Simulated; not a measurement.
SiN2H: results and run times by method

SiN2H has 4 atoms, and is taken here as neutral and with spin multiplicity 2. A run at the CCSD(T)/def2-QZVPP level (214 basis functions) finished in 3.8 min, on 4 threads of an Arm Neoverse V1. Every run below took under five minutes.

Neighbour distances: Si–N 1.66 Å, N–N 1.55 Å, Si–H 1.47 Å. Single points, run with an electronic-structure code. Settings: unrestricted.

Method     Basis                       Energy (hartree)  Correlation energy (hartree)  Dipole (D)  Wall time  Hardware                                            Notes
PBE        cc-pVDZ (51 functions)      −399.14275        –                             –           2.5 s      1 thread, Arm Neoverse V1
r²SCAN     cc-pVDZ (51 functions)      −399.32451        –                             4.82        3.9 s      1 thread, Arm Neoverse V1                           also forces
HF         cc-pVDZ (51 functions)      −398.22066        –                             –           0.51 s     1 thread, Arm Neoverse V1
B3LYP      cc-pVDZ (51 functions)      −399.42052        –                             –           1.7 s      1 thread, Arm Neoverse V1
CAM-B3LYP  cc-pVDZ (51 functions)      −399.35306        –                             –           2.1 s      1 thread, Arm Neoverse V1
ωB97M-V    cc-pVDZ (51 functions)      −399.35177        –                             5.13        9.0 s      1 thread, Arm Neoverse V1                           also forces
PBE-QIDH   cc-pVDZ (51 functions)      −399.01140        –                             –           1.8 s      1 thread, Arm Neoverse V1                           7 frozen orbitals
RPA@PBE    cc-pVDZ (51 functions)      −398.82373        −0.64814                      –           4.1 s      1 thread, Arm Neoverse V1                           7 frozen orbitals
CCSD(T)    cc-pVDZ (51 functions)      −398.65678        −0.43611                      –           16 s       1 thread, Arm Neoverse V1                           7 frozen orbitals; also forces
CCSD(T)    def2-TZVPP (118 functions)  −398.80813        −0.52955                      –           7.0 s      1 × NVIDIA H100 + 2 threads, AMD EPYC 7R13 (Zen 3)  7 frozen orbitals
CCSD(T)    def2-QZVPP (214 functions)  −398.85404        −0.56116                      –           3.8 min    4 threads, Arm Neoverse V1                          7 frozen orbitals
CCSDT(Q)   cc-pVDZ (51 functions)      −398.66129        −0.44062                      –           1.8 min    1 thread, Arm Neoverse V1                           7 frozen orbitals

No ratio to PBE/cc-pVDZ is drawn for the higher levels, because of different hardware or settings or searches for a lower state. ⟨S²⟩ of the unrestricted determinant reaches 1.04, against 0.75 for a pure spin state. CCSDT(Q)/cc-pVDZ lies 4.51 millihartree below CCSD(T)/cc-pVDZ. The T1 diagnostic reaches 0.051, so coupled cluster is less dependable here than usual.

Another geometry was used too. Neighbour distances: Si–N 1.65 Å, N–N 1.52 Å, Si–H 1.50 Å. The geometry need not be a minimum. Single points, run with an electronic-structure code. Settings: cc-pVDZ (51 functions); unrestricted. Each one ran with 1 thread of an Arm Neoverse V1.

Method  Energy (hartree)  Correlation energy (hartree)  Wall time  Notes
PBE     −399.14042        –                             2.3 s
MP2     −398.60159        −0.38240                      0.99 s     7 frozen orbitals; no search from other starts; also forces

No ratio is drawn from the two times, since the runs differ in settings. ⟨S²⟩ of the unrestricted determinant reaches 1.03, against 0.75 for a pure spin state.

The CCSD(T)/def2-QZVPP run was launched with:
    dft run in.yaml --threads 4 --pin off --events-out ev --progress --plain --max-ram 9574MiB

Each time is the wall time of a single run on a host shared with other jobs, which makes it rough. Other jobs may have used the GPU too. The program was a development build of December 2026, and later builds may differ in speed. Unless noted, its times include a search for a lower state from other starts. The results hold for the settings shown, and need not be converged.
